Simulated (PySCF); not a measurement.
# CH11NSi3 at 2 levels of theory: results, times and hardware

CH11NSi3 has 16 atoms, and is taken here as neutral and with spin multiplicity 1. An NMR calculation at the PBE0/pcSseg-1 level (161 basis functions) took 15 s in PySCF, on 1 thread of an Arm Neoverse V2.

Neighbour distances: Si–N 1.72 to 1.73 Å, Si–C 1.92 to 1.93 Å, Si–H 1.43 to 1.57 Å, C–H 1.03 to 1.18 Å. No bond of normal length joins CH10NSi3 and H, which come within 1.35 Å. TDDFT calculation with polarisability, computed with PySCF 2.14.0 (with in-house routines). Settings: def2-SVPD (200 functions); density fitting. CAM-B3LYP (5 singlets and 2 triplets) took 24 s on 1 thread of an Arm Neoverse V2. Result: lowest singlet excitation 5.16 eV, HOMO–LUMO gap 8.91 eV.

The geometry is the same as above. NMR calculation with field gradients, computed with PySCF 2.14.0 (with in-house routines). Settings: pcSseg-1 (161 functions); density fitting. PBE0 took 15 s on 1 thread of an Arm Neoverse V2. Result: mean C shielding 186.2 ppm, mean H shielding 27.23 ppm, HOMO–LUMO gap 6.70 eV.

Each time is the wall time of a single run on a host shared with other jobs, which makes it rough. Results belong to these settings; their convergence is not shown here.
